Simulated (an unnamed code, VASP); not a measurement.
# Ga25Al7As32: results and run times by method

The system is a periodic cell of composition Ga25Al7As32. A run at the HSE06 level (64 atoms, 1×1×1 k mesh) needed 13 min in VASP, on one NVIDIA H100 GPU and 1 MPI rank on an Intel Xeon Platinum 8481C (Sapphire Rapids).

Cell: 64 atoms, space group P1, edges of 11.323 Å, angles of 90°, 22.69 Å³ per atom. Single points with forces and stress, run with VASP 6.6.1. Settings: plane waves to 520 eV with PAW (Al, As, Ga_d); a 1×1×1 k mesh; no spin polarisation. Hardware for each run: one NVIDIA H100 GPU and 1 MPI rank on an Intel Xeon Platinum 8481C (Sapphire Rapids).
- PBE: 2.1 min; gap 0.78 eV, pressure 3.3 GPa, largest force 0.112 eV/Å
- r²SCAN: 9.6 min; gap 1.26 eV, pressure 0.7 GPa, largest force 0.069 eV/Å
- HSE06 (PRECFOCK = Fast): 13 min; gap 1.72 eV, pressure 0.9 GPa, largest force 0.080 eV/Å

No ratio to PBE is drawn for r²SCAN or HSE06, because of different settings or a GPU on a shared host. From PBE to HSE06 the gap goes from 0.78 to 1.72 eV. The times of r²SCAN and HSE06 include a first step with PBE, which took 93 s and 1.9 min.

The cell is the same as above. Single points with forces, populations and analysis of states, run with the unnamed code. Settings: a 1×1×1 k mesh; no spin polarisation. Each one ran with one NVIDIA H100 GPU and 11 threads of an AMD EPYC 7R13 (Zen 3).
- PBE (plane waves to 420 eV with PAW; also fields on a grid): gap 0.78 eV, largest force 0.110 eV/Å
- r²SCAN (plane waves to 500 eV with PAW): gap 1.28 eV, largest force 0.055 eV/Å
- HSE06 (plane waves to 420 eV with PAW): gap 1.72 eV, largest force 0.076 eV/Å

No ratio to PBE is drawn for r²SCAN or HSE06, since the runs differ in settings. The gap is 0.94 eV wider with HSE06 than with PBE.

Each step of the HSE06 (VASP) run was launched with `mpirun -np 1 vasp_gam > vasp.out`.

Times are wall-clock times, each measured once on a shared host, where other jobs can slow it. Other jobs may have used the GPU too. Gaps are read on the k mesh, which can miss the band edges. Results belong to these settings; their convergence is not shown here.
